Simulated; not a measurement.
# What r²SCAN and PBE0 cost for C3H3Zn

C3H3Zn has 7 atoms, and is taken here with a charge of +1 and with spin multiplicity 1. A run at the PBE0/def2-TZVPD level (189 basis functions) finished in 7.5 s, on 2 threads of an Intel Xeon at 2.5 GHz (Skylake/Cascade Lake). Every run below took under ten seconds.

Neighbour distances: Zn–C 1.87 Å, C–C 1.21 to 1.42 Å, C–H 1.09 Å. Single points, computed with an electronic-structure code. Each run used 2 threads of an Intel Xeon at 2.5 GHz (Skylake/Cascade Lake).
- r²SCAN-D4 (def2-SVP, 88 functions; no search from other starts): 2.6 s; energy −1894.69987 hartree, HOMO–LUMO gap 1.18 eV
- HF (STO-3G, 36 functions): 1.4 s; energy −1871.03742 hartree

No ratio is drawn from the two times, since the runs differ in settings.

Another geometry was used too. Neighbour distances: Zn–C 1.93 Å, C–C 1.22 to 1.45 Å, C–H 1.10 Å. Single point, run with an electronic-structure code. Settings: def2-TZVPD (189 functions). PBE0 took 7.5 s on 2 threads of an Intel Xeon at 2.5 GHz (Skylake/Cascade Lake). Result: energy −1894.77547 hartree.

The PBE0/def2-TZVPD run was launched with `dft run input.yaml --threads 2 --pin off --max-ram 4350MiB --events-out events.jsonl --progress --plain --runs-dir runs`.

Times are wall-clock times, each measured once on a shared host, where other jobs can slow it. The times of the program are those of a development build of December 2026. Unless noted, its times include a search for a lower state from other starts. Results belong to these settings; their convergence is not shown here.
